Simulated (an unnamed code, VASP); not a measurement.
# What PBE and B3LYP cost for CoO

The system is a crystal of composition CoO. A relaxation of cell and atoms at the B3LYP level (2 atoms, 5×5×5 k mesh) took 28 min in VASP, with 1 MPI rank on an AMD EPYC (Zen 5).

Starting cell: 2 atoms, space group Pm-3m, edges of 2.571 Å, angles of 90°, 8.49 Å³ per atom. Relaxations of cell and atoms, computed with VASP 6.6.1. Further output: populations. Settings: plane waves to 600 eV with PAW (Co, O); spin-polarised.
- r²SCAN (10×10×10 mesh): 2.5 min with 1 MPI rank on an Intel Xeon Platinum 8488C (Sapphire Rapids); relaxed volume 8.91 Å³/atom, gap 0.71 eV, net moment 3.00 μB
- B3LYP (5×5×5 mesh): 28 min with 1 MPI rank on an AMD EPYC (Zen 5); relaxed volume 9.29 Å³/atom, gap 3.22 eV, net moment 3.00 μB
- HSE06 (5×5×5 mesh): 19 min with 1 MPI rank on an Intel Xeon; relaxed volume 8.96 Å³/atom, gap 2.97 eV, net moment 3.00 μB
- PBE0 (5×5×5 mesh): 30 min with 1 MPI rank on an AMD EPYC (Zen 5); relaxed volume 8.95 Å³/atom, gap 3.73 eV, net moment 3.00 μB

No ratio to r²SCAN is drawn for B3LYP, HSE06 or PBE0, since the runs differ in hardware and settings. The times of B3LYP, HSE06 and PBE0 include a first relaxation with PBE, which took 21 s, 19 s and 20 s.

The cell is the same as at the start above. Single points with forces and stress, computed with the unnamed code. Settings: spin-polarised.
- PBE (all-electron LAPW; 10×10×10 mesh; also populations): no gap, pressure 11.6 GPa, net moment 3.00 μB
- PBEsol0 (plane waves to 420 eV with PAW; 5×5×5 mesh): gap 4.04 eV, pressure 5.1 GPa, net moment 3.00 μB

Each step of the B3LYP run was launched with `mpirun -np 1 vasp_std > vasp.out`.

Times are wall-clock times, each measured once on a shared host, where other jobs can slow it. Gaps are read on the k mesh, which can miss the band edges. Some runs may not have reached the lowest state. Results belong to these settings; their convergence is not shown here.
